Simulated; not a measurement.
# CH2FLiO: results and run times by method

CH2FLiO (SMILES C=[O+][Li-][F]) has 6 atoms, and is taken here as neutral and with spin multiplicity 3, which need not be its ground state. A run at the PBE0/def2-TZVPD level (152 basis functions) needed 3.9 s, on 2 threads of an Arm Neoverse V1.

Neighbour distances: C–O 1.22 Å, Li–F 1.61 Å, Li–O 1.96 Å, C–H 1.11 Å. Single point, computed with an electronic-structure code. Settings: def2-TZVPD (152 functions); unrestricted. PBE0 took 3.9 s on 2 threads of an Arm Neoverse V1. Result: energy −221.67232 hartree.

Another geometry was used too. Neighbour distances: C–O 1.20 Å, Li–F 1.54 Å, Li–O 1.84 Å, C–H 1.10 Å. Single point, computed with an electronic-structure code. Settings: def2-SVP (61 functions); unrestricted; no search from other starts. r²SCAN-D4 took 1.7 s on 2 threads of an Arm Neoverse V1. Result: energy −221.54029 hartree.

The PBE0/def2-TZVPD run was launched with `dft run input.yaml --threads 2 --pin off --max-ram 4350MiB --events-out events.jsonl --progress --plain --runs-dir runs`.

Times are wall-clock times, each measured once on a shared host, where other jobs can slow it. The program was a development build of December 2026, and later builds may differ in speed. Unless noted, its times include a search for a lower state from other starts. Results belong to these settings; their convergence is not shown here.
